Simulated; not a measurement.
# What r²SCAN and B3LYP cost for Si2H4ClF3

Si2H4ClF3 has 10 atoms, and is taken here as neutral and with spin multiplicity 1. A geometry optimisation at the B3LYP-D4/6-31G* level (110 basis functions) took 68 s, on 2 threads of an AMD EPYC 9R45 (Zen 5). Every run below took under five minutes.

Neighbour distances at the start: Si–Si 2.26 Å, Si–F 1.60 Å, Cl–H 1.33 Å, Si–H 1.48 to 1.49 Å. No bond of normal length joins Si2H3F3 and HCl, which come within 2.00 Å. Geometry optimisation, run with an electronic-structure code. Settings: 6-31G* (110 functions). B3LYP-D4 took 68 s on 2 threads of an AMD EPYC 9R45 (Zen 5). Result: energy −1341.31328 hartree, dipole 3.34 D.

Neighbour distances at the start: Si–Si 2.32 Å, Si–F 1.61 Å, Cl–H 1.33 Å, Si–H 1.49 Å. No bond of normal length joins Si2H3F3 and HCl, which come within 2.12 Å. Geometry optimisation, run with an electronic-structure code. Settings: def2-SVP (116 functions). r²SCAN-D4 took 56 s on 4 threads of an Arm Neoverse V1. Result: energy −1340.53464 hartree, dipole 1.28 D.

The B3LYP-D4/6-31G* run was launched with `dft run input.yaml --threads 2 --pin off --max-ram 3072MiB --backend cpu --events-out ev --progress --plain --runs-dir out`.

Each time is the wall time of a single run on a shared host, where other jobs can slow it. The times of the program are those of a development build of December 2026. Unless noted, its times include a search for a lower state from other starts. The results hold for the settings shown, and need not be converged.
